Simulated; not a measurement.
C4H7BrOSi at 4 levels of theory: results, times and hardware

C4H7BrOSi (SMILES C=CC(=C)O[SiH2]Br) has 14 atoms, and is taken here as neutral and with spin multiplicity 1. A run at the CCSD(T)/def2-SVP level (155 basis functions) took 50 s, on 4 threads of an Arm Neoverse V2.

Neighbour distances include: Si–Br 2.23 Å, Si–O 1.66 Å, C–O 1.38 Å, C–C 1.34 to 1.46 Å. Single points, run with an electronic-structure code. Each one ran with 4 threads of an Arm Neoverse V2.

Method   Basis                       Energy (hartree)  Correlation energy (hartree)  HOMO–LUMO gap (eV)  Dipole (D)  Wall time  Notes
PBE0     def2-SVPD (224 functions)   −3094.29987       –                             5.72                1.00        7.5 s      also forces
MP2      def2-TZVPP (343 functions)  −3093.18175       −1.26900                      –                   –           13 s       19 frozen orbitals
CCSD(T)  def2-SVP (155 functions)    −3092.35191       −1.12750                      –                   –           50 s       19 frozen orbitals

No ratio to PBE0/def2-SVPD is drawn for MP2/def2-TZVPP or CCSD(T)/def2-SVP, since the runs differ in settings.

Another geometry was used too. Neighbour distances include: Si–Br 2.19 Å, Si–O 1.61 Å, C–O 1.35 Å, C–C 1.33 to 1.46 Å. Single point, run with an electronic-structure code. Settings: def2-SVP (155 functions); no search from other starts. r²SCAN-D4 took 2.3 s on 4 threads of an Arm Neoverse V2. Result: energy −3094.80081 hartree.

The CCSD(T)/def2-SVP run was launched with:
    dft run input.yaml --threads 4 --pin off --max-ram 7830MiB --events-out events.jsonl --progress --plain --runs-dir runs

Each time is the wall time of a single run on a host shared with other jobs, which makes it rough. The program was a development build of December 2026, and later builds may differ in speed. Unless noted, its times include a search for a lower state from other starts. The results hold for the settings shown, and need not be converged.
